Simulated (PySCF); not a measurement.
# Timings for C5H6F3NO: LC-ωPBE and PBE0

C5H6F3NO (SMILES CC(=O)NCC(F)=C(F)F) has 16 atoms, and is taken here as neutral and with spin multiplicity 1. A TDDFT calculation at the PBE0/def2-SVPD level (260 basis functions) needed 61 s in PySCF, on 1 thread of an Intel Xeon at 2.6 GHz. Every run below took under five minutes.

Neighbour distances include: C–F 1.32 to 1.35 Å, C–O 1.21 Å, C–N 1.36 to 1.44 Å, C–C 1.33 to 1.51 Å. TDDFT calculations with polarisability, computed with PySCF 2.14.0 (with in-house routines). Settings: def2-SVPD (260 functions); density fitting. Each one ran with 1 thread of an Intel Xeon at 2.6 GHz.

| Method | Lowest singlet excitation (eV) | HOMO–LUMO gap (eV) | Wall time | Notes |
| --- | --- | --- | --- | --- |
| LC-ωPBE | 5.90 | 12.31 | 71 s | 6 singlets; Tamm–Dancoff |
| PBE0 | 5.81 | 7.65 | 61 s | 6 singlets and 2 triplets; also fields on a grid |

No cost ratio is given, since the runs differ in settings.

Times are wall-clock times, each measured once on a shared host, where other jobs can slow it. The results hold for the settings shown, and need not be converged.
